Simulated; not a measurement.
# The cost of calculations on C4H9FO

C4H9FO (SMILES COCCCF) has 15 atoms, and is taken here as neutral and with spin multiplicity 1. A run at the CCSD(T)/def2-TZVPP level (312 basis functions) took 5.0 min, on 8 threads of an Arm Neoverse V2. Every run below took under ten minutes.

Neighbour distances: C–F 1.39 Å, C–O 1.40 Å, C–C 1.51 Å, C–H 1.09 to 1.10 Å. Single points, run with an electronic-structure code.

| Method | Basis | Energy (hartree) | Correlation energy (hartree) | HOMO–LUMO gap (eV) | Dipole (D) | Wall time | Hardware | Notes |
| --- | --- | --- | --- | --- | --- | --- | --- | --- |
| LDA | def2-TZVPP (312 functions) | −330.35980 | – | 6.24 | – | 0.90 s | 8 threads, Arm Neoverse V2 |  |
| revPBE-D4 | def2-TZVPP (312 functions) | −332.94694 | – | 6.39 | – | 1.4 s | 8 threads, Arm Neoverse V2 |  |
| B97M-V | def2-TZVPP (312 functions) | −332.96890 | – | 7.00 | – | 6.0 s | 8 threads, Arm Neoverse V2 |  |
| r²SCAN-D4 | def2-TZVPP (312 functions) | −332.84917 | – | 7.33 | 2.69 | 3.1 s | 8 threads, Arm Neoverse V2 | also forces |
| HF | def2-TZVP (240 functions) | −331.12752 | – | – | 3.16 | 2.9 s | 4 threads, Arm Neoverse V1 | also forces |
| HSE06-D4 | def2-TZVPP (312 functions) | −332.64566 | – | 7.99 | – | 2.2 s | 8 threads, Arm Neoverse V2 |  |
| LC-ωPBE | def2-TZVPP (312 functions) | −332.83573 | – | 13.62 | – | 1.9 s | 8 threads, Arm Neoverse V2 |  |
| PBE0-D4 | def2-TZVPP (312 functions) | −332.66350 | – | 8.77 | – | 1.9 s | 8 threads, Arm Neoverse V2 |  |
| B2PLYP | def2-TZVPP (312 functions) | −332.77242 | – | – | – | 3.7 s | 8 threads, Arm Neoverse V2 | 6 frozen orbitals |
| MP2 | def2-QZVPP (612 functions) | −332.41221 | −1.26611 | – | – | 20 s | 8 threads, Arm Neoverse V2 | 6 frozen orbitals |
| RPA@PBE | def2-TZVPP (312 functions) | −332.96720 | −1.90155 | – | – | 4.6 s | 8 threads, Arm Neoverse V2 | 6 frozen orbitals |
| CCSD(T) | def2-TZVPP (312 functions) | −332.40077 | −1.27003 | – | – | 5.0 min | 8 threads, Arm Neoverse V2 | 6 frozen orbitals |

On like hardware and at like settings, B2PLYP/def2-TZVPP took about 2.7 times as long as revPBE-D4/def2-TZVPP, RPA@PBE/def2-TZVPP about 3.4 times and CCSD(T)/def2-TZVPP about 220 times. No ratio to revPBE-D4/def2-TZVPP is drawn for r²SCAN-D4/def2-TZVPP or MP2/def2-QZVPP, since the runs differ in settings.

The CCSD(T)/def2-TZVPP run was launched with `dft run in.yaml --threads 8 --pin off --events-out ev --progress --plain --max-ram 18278MiB`.

Each time is the wall time of a single run on a host shared with other jobs, which makes it rough. The program was a development build of December 2026, and later builds may differ in speed. Unless noted, its times include a search for a lower state from other starts. Results belong to these settings; their convergence is not shown here.
